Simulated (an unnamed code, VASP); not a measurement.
# What r²SCAN cost for EuMnBi2

The system is a crystal of composition EuMnBi2. A relaxation of cell and atoms at the r²SCAN level (8 atoms, 10×10×10 k mesh) needed 25 min in the unnamed code, on 8 threads of an Arm Neoverse V1, building on an earlier run.

Starting cell: 8 atoms, space group I4/mmm, edges of 11.697 Å, angles of 157.6°, 157.6° and 31.9°, 29.13 Å³ per atom. Relaxation of cell and atoms, computed with the unnamed code. Further output: populations. Settings: plane waves to 500 eV with PAW; a 10×10×10 k mesh; spin-polarised; started from an earlier run. r²SCAN took 25 min on 8 threads of an Arm Neoverse V1. Result: relaxed volume 29.07 Å³/atom, gap 0.04 eV.

Another cell: 8 atoms, edges of 11.328 Å, angles of 156.6°, 156.9° and 33.1°, 28.25 Å³ per atom. Single point with forces, stress and populations, run with VASP 6.6.1. Settings: plane waves to 520 eV with PAW (Bi_d, Eu, Mn_pv); an 8×8×8 k mesh; spin-polarised; PBE. Result: no gap, pressure −0.1 GPa, largest force 0.011 eV/Å.

The r²SCAN run was launched with `dft run input.yaml --threads 8 --pin off --max-ram 22528MiB --backend cpu --events-out ev --progress --plain --runs-dir out`.

Times are wall-clock times, each measured once on a host shared with other jobs, which makes it rough. The unnamed code was a development build of December 2026, and later builds may differ in speed. With spin, its times can include a search for a lower state. Gaps are read on the k mesh, which can miss the band edges. Results belong to these settings; their convergence is not shown here.
